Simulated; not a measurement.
# The cost of calculations on Ga6P4F6

Ga6P4F6 has 16 atoms, and is taken here with a charge of −1 and with spin multiplicity 2. A run at the PBE0-D4/def2-TZVP level (622 basis functions) needed 11 s, on one NVIDIA H100 GPU and 2 threads of an AMD EPYC 7R13 (Zen 3).

Neighbour distances include: Ga–Ga 2.47 Å, Ga–P 2.32 to 2.75 Å, Ga–F 1.77 to 2.06 Å, P–P 2.27 to 2.29 Å. No bond of normal length joins Ga5P4F5 and GaF, which come within 2.29 Å. Single points, run with an electronic-structure code. Settings: def2-TZVP (622 functions); unrestricted; no search from other starts; density fitting. Each run used one NVIDIA H100 GPU and 2 threads of an AMD EPYC 7R13 (Zen 3).
- PBE-D4 (started from an earlier run): 6.5 s; energy −13511.61739 hartree
- PBE0-D4: 11 s; energy −13511.90767 hartree
- r²SCAN0-D4 (started from an earlier run): 10 s; energy −13513.79965 hartree

No ratio to PBE-D4 is drawn for PBE0-D4 or r²SCAN0-D4, because of different settings or a start from an earlier run.

The PBE0-D4 run was launched with `dft run in.yaml --threads 2 --pin off --events-out ev --progress --plain --max-ram 32768MiB --backend cuda --devices 0, --max-vram 18GiB`.

Times are wall-clock times, each measured once on a host shared with other jobs, which makes it rough. Other jobs may have used the GPU too. The program was a development build of December 2026, and later builds may differ in speed. Results belong to these settings; their convergence is not shown here.
